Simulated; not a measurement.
# The cost of calculations on H3SO

H3SO has 5 atoms, and is taken here with a charge of −1 and with spin multiplicity 1. A run at the CCSD(T)/def2-TZVPPD level (142 basis functions) finished in 10 s, on 2 threads of an Arm Neoverse V1.

Neighbour distances: S–H 1.34 Å, O–H 0.96 to 1.00 Å. No bond of normal length joins H2O and HS, which come within 2.20 Å. Single points, computed with an electronic-structure code. Settings: def2-TZVPPD (142 functions). Each run used 2 threads of an Arm Neoverse V1.

| Method | Energy (hartree) | Correlation energy (hartree) | HOMO–LUMO gap (eV) | Wall time | Notes |
| --- | --- | --- | --- | --- | --- |
| PBE-D4 | −475.07603 | – | – | 0.95 s |  |
| r²SCAN-D4 | −475.25922 | – | – | 2.0 s |  |
| B3LYP-D4 | −475.35690 | – | – | 1.4 s |  |
| PBE0-D4 | −475.10524 | – | 4.76 | 1.2 s |  |
| ωB97M-V | −475.27236 | – | – | 3.8 s |  |
| CCSD(T) | −474.72805 | −0.50938 | – | 10 s | 6 frozen orbitals |

With matching settings and hardware, ωB97M-V took about 1.9 times as long as r²SCAN-D4, and CCSD(T) about 5.0 times.

The CCSD(T) run was launched with `dft run in.yaml --threads 2 --pin off --events-out ev --progress --plain --max-ram 5222MiB`.

Each time is the wall time of a single run on a host shared with other jobs, which makes it rough. The program was a development build of December 2026, and later builds may differ in speed. Unless noted, its times include a search for a lower state from other starts. The results hold for the settings shown, and need not be converged.
